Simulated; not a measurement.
# C5H8ClFO at 2 levels of theory: results, times and hardware

C5H8ClFO (SMILES CC(C)(CF)C(=O)Cl) has 16 atoms, and is taken here as neutral and with spin multiplicity 3, which need not be its ground state. A run at the PBE0/def2-SVPD level (237 basis functions) needed 15 s, on 4 threads of an Arm Neoverse V1. Every run below took under a minute.

Neighbour distances include: C–Cl 1.79 Å, C–F 1.37 Å, C–O 1.18 Å, C–C 1.52 to 1.53 Å. Single point, run with an electronic-structure code. Settings: def2-SVPD (237 functions); unrestricted. PBE0 took 15 s on 4 threads of an Arm Neoverse V1. Result: energy −829.51100 hartree.

Another geometry was used too. Neighbour distances include: C–Cl 1.76 Å, C–F 1.37 Å, C–O 1.19 Å, C–C 1.51 to 1.54 Å. Single point, computed with an electronic-structure code. Settings: def2-SVP (156 functions); unrestricted; no search from other starts. r²SCAN-D4 took 4.8 s on 4 threads of an Arm Neoverse V1. Result: energy −829.81441 hartree.

The PBE0/def2-SVPD run was launched with `dft run input.yaml --threads 4 --pin off --max-ram 7830MiB --events-out events.jsonl --progress --plain --runs-dir runs`.

Each time is the wall time of a single run on a shared host, where other jobs can slow it. The times of the program are those of a development build of December 2026. Unless noted, its times include a search for a lower state from other starts. Results belong to these settings; their convergence is not shown here.
